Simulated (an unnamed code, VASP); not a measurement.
# What HSE06 cost for Al48O72

The system is a supercell of composition Al48O72. A run at the HSE06 level (120 atoms, 1×1×1 shifted k mesh) needed 51 s in the unnamed code, on one NVIDIA H100 GPU and 4 threads of an AMD EPYC 7R13 (Zen 3).

Cell: 120 atoms, edges of 9.548, 9.548 and 13.014 Å, angles of 90°, 90° and 120°, 8.56 Å³ per atom. Single points with forces, populations and analysis of states, computed with the unnamed code. Settings: a 1×1×1 shifted k mesh; no spin polarisation; symmetry off. Hardware for each run: one NVIDIA H100 GPU and 4 threads of an AMD EPYC 7R13 (Zen 3).

| Method | Basis | Gap (eV) | Largest force (eV/Å) | Wall time |
| --- | --- | --- | --- | --- |
| r²SCAN | PAW, 500 eV | 8.11 | 0.060 | 11 s |
| HSE06 | PAW, 420 eV | 9.12 | 0.040 | 51 s |

No cost ratio is given, since the runs differ in settings.

Cell: 120 atoms, edges of 9.548, 9.548 and 13.014 Å, angles of 90°, 90° and 120°, 8.56 Å³ per atom. Its atoms' positions may differ from those above. Single point with forces and stress, computed with VASP 6.6.1. Settings: plane waves to 520 eV with PAW (Al, O); a 1×1×1 shifted k mesh; no spin polarisation; symmetry off; PBEsol. Result: gap 2.27 eV, pressure 1.5 GPa, largest force 0.235 eV/Å.

A busy host probably lengthened the run of PBEsol.

The HSE06 run was launched with `dft run in.yaml --threads 4 --pin off --max-ram 61750MiB --runs-dir r --events-out ev --progress --plain --backend cuda --devices 0, --max-vram 37GiB`.

Times are wall-clock times, each measured once on a shared host, where other jobs can slow it. Other jobs may have used the GPU too. The times of the unnamed code are those of a development build of December 2026. Gaps lie between the cell's highest filled and lowest empty level on the k mesh. The 1×1×1 mesh is coarse, and a denser one would cost more. The results hold for the settings shown, and need not be converged.
